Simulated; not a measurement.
CH6B7N at 9 levels of theory: results, times and hardware

CH6B7N has 15 atoms, and is taken here with a charge of −2 and with spin multiplicity 1. A run at the RPA@PBE/def2-SVPD level (228 basis functions) finished in 16 s, on 4 threads of an Arm Neoverse N1, building on an earlier run. Every run below took under a minute.

Neighbour distances: C–N 1.18 Å, B–C 1.56 Å, B–B 1.67 to 1.83 Å, B–H 1.23 Å. Single points, computed with an electronic-structure code. Settings: no search from other starts. Each one ran with 4 threads of an Arm Neoverse N1.

Method     Basis                       Energy (hartree)  Correlation energy (hartree)  HOMO–LUMO gap (eV)  Wall time  Notes
LDA        def2-TZVPD (387 functions)  −267.81372        –                             2.93                6.5 s      started from an earlier run
PBE-D4     def2-TZVPD (387 functions)  −270.19163        –                             2.72                14 s       started from an earlier run; also forces
r²SCAN-D4  def2-TZVPD (387 functions)  −270.40945        –                             3.42                19 s       started from an earlier run
HF         STO-3G (51 functions)       −264.99317        –                             15.39               0.35 s
B3LYP-D4   def2-TZVPD (387 functions)  −270.60783        –                             3.77                19 s       started from an earlier run
LC-ωPBE    def2-TZVPD (387 functions)  −270.35500        –                             7.40                16 s       started from an earlier run
PBE0-D4    def2-TZVPD (387 functions)  −270.23485        –                             4.11                22 s       started from an earlier run
MP2        def2-SVPD (228 functions)   −269.36680        −1.01374                      –                   8.5 s      9 frozen orbitals; started from an earlier run
RPA@PBE    def2-SVPD (228 functions)   −269.90133        −1.60466                      –                   16 s       9 frozen orbitals; started from an earlier run

No ratio to PBE-D4/def2-TZVPD is drawn for the higher levels, since the runs differ in settings. The highest filled level lies above zero in at least one run, where the extra charge is then held only by the finite basis.

The RPA@PBE/def2-SVPD run was launched with:
    dft run in.yaml --threads 4 --pin off --events-out ev --progress --plain --max-ram 4787MiB

Times are wall-clock times, each measured once on a shared host, where other jobs can slow it. The times of the program are those of a development build of December 2026. Results belong to these settings; their convergence is not shown here.
